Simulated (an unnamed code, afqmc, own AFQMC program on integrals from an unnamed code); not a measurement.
# The cost of calculations on CHGaS

CHGaS has 4 atoms, and is taken here as neutral and with spin multiplicity 1. A run at the CCSD(T)/def2-QZVPP level (246 basis functions) needed 6.4 min in the unnamed code, on 1 thread of an Arm Neoverse V2.

Neighbour distances: Ga–S 2.56 Å, Ga–C 2.10 Å, C–S 1.63 Å, C–H 1.09 Å. Single points, run with the unnamed code.

| Method | Basis | Energy (hartree) | Correlation energy (hartree) | HOMO–LUMO gap (eV) | Dipole (D) | Wall time | Hardware | Notes |
| --- | --- | --- | --- | --- | --- | --- | --- | --- |
| PBE | cc-pVDZ (64 functions) | −2361.17578 | – | 1.60 | – | 1.7 s | 1 thread, Arm Neoverse V1 |  |
| r²SCAN | cc-pVDZ (64 functions) | −2361.61866 | – | – | 1.15 | 4.3 s | 1 thread, Arm Neoverse V1 | also forces |
| HF | def2-mTZVP (80 functions) | −2359.19894 | – | 9.48 | – | 2.4 s | 1 thread, Arm Neoverse V1 |  |
| B3LYP | cc-pVDZ (64 functions) | −2361.75401 | – | – | – | 2.3 s | 1 thread, Arm Neoverse V1 |  |
| r²SCAN0 | cc-pVDZ (64 functions) | −2361.58162 | – | – | – | 4.1 s | 1 thread, Arm Neoverse V1 |  |
| r²SCANh | cc-pVDZ (64 functions) | −2361.60347 | – | – | – | 4.1 s | 1 thread, Arm Neoverse V1 |  |
| B2PLYP | cc-pVDZ (64 functions) | −2361.09018 | – | – | – | 3.3 s | 1 thread, Arm Neoverse V1 | 20 frozen orbitals |
| B2PLYP | def2-TZVP (122 functions) | −2361.16643 | – | – | – | 8.5 s | 1 × NVIDIA H100 + 1 thread, AMD EPYC 7R13 (Zen 3) | 20 frozen orbitals; unrestricted |
| MP2 | cc-pVDZ (64 functions) | −2359.46599 | −0.30509 | – | – | 6.0 s | 1 thread, Arm Neoverse V1 | 20 frozen orbitals; unrestricted |
| RPA@PBE | cc-pVDZ (64 functions) | −2359.63962 | −0.51538 | – | – | 2.6 s | 1 thread, Arm Neoverse V1 | 20 frozen orbitals |
| MRCISD+Q(8,8) | cc-pVDZ (64 functions) | −2359.50949 | – | – | – | 18 s | 1 thread, Arm Neoverse V1 | frozen core |
| CCSD(T) | cc-pVDZ (64 functions) | −2359.51108 | −0.35019 | – | – | 4.4 s | 1 thread, Arm Neoverse V1 | 20 frozen orbitals; also forces |
| CCSD(T) | def2-QZVPP (246 functions) | −2359.72497 | −0.45680 | – | – | 6.4 min | 1 thread, Arm Neoverse V2 | 20 frozen orbitals |
| BCCD(T) | cc-pVDZ (64 functions) | −2359.51114 | −0.35024 | – | – | 2.2 s | 1 thread, Arm Neoverse V1 | 20 frozen orbitals |
| CCSDT(Q) | cc-pVDZ (64 functions) | −2359.51333 | −0.35243 | – | – | 20 s | 1 thread, Arm Neoverse V1 | 20 frozen orbitals |

On like hardware and at like settings, MRCISD+Q(8,8)/cc-pVDZ took about 11 times as long as PBE/cc-pVDZ, BCCD(T)/cc-pVDZ about 1.3 times and CCSDT(Q)/cc-pVDZ about 12 times. No ratio to PBE/cc-pVDZ is drawn for some of the others, since the runs differ in hardware or settings. CCSDT(Q)/cc-pVDZ lies 2.25 millihartree below CCSD(T)/cc-pVDZ. A busy host probably lengthened the run of B2PLYP/def2-TZVP.

The geometry is the same as above. Single point, computed with afqmc (an in-house AFQMC program). Settings: cc-pVDZ (64 functions); 14 correlated electrons; integrals made beforehand; AFQMC/HF (phaseless, with the HF trial state; statistical error 3.55 millihartree). Result: energy −2359.52039 hartree.

The CCSD(T)/def2-QZVPP run was launched with `dft run in.yaml --threads 1 --pin off --events-out ev --progress --plain --max-ram 1843MiB`.

Each time is the wall time of a single run on a host shared with other jobs, which makes it rough. Other jobs may have used the GPU too. The times of the unnamed code are those of a development build of December 2026. Unless noted, its times include a search for a lower state from other starts. The results hold for the settings shown, and need not be converged.
